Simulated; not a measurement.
# LaTaO3 at 2 levels of theory: results, times and hardware

The system is a crystal of composition LaTaO3. A run at the r²SCAN level (10 atoms, 8×8×8 k mesh) needed 55 s, on 1 thread of an Arm Neoverse V2. Every run below took under five minutes.

Cell: 10 atoms, space group I4/mcm, edges of 5.777 Å, angles of 121.3°, 121.3° and 87.8°, 13.36 Å³ per atom. Single points with forces and stress, computed with an electronic-structure code. Settings: an 8×8×8 k mesh; no spin polarisation. Each run used 1 thread of an Arm Neoverse V2.

| Method | Basis | Gap (eV) | Pressure (GPa) | Largest force (eV/Å) | Wall time | Notes |
| --- | --- | --- | --- | --- | --- | --- |
| PBE | PAW, 420 eV | none | 0.0 | 0.000 | 2.8 min | also bands on a path, DOS, Bader charges, populations and fields on a grid |
| r²SCAN | PAW, 500 eV | none | −3.4 | 0.041 | 55 s |  |

No cost ratio is given, since the runs differ in settings.

The r²SCAN run was launched with `dft run input.yaml --threads 1 --pin off --max-ram 2560MiB --backend cpu --events-out ev --progress --plain --runs-dir out`.

Each time is the wall time of a single run on a host shared with other jobs, which makes it rough. The program was a development build of December 2026, and later builds may differ in speed. The results hold for the settings shown, and need not be converged.
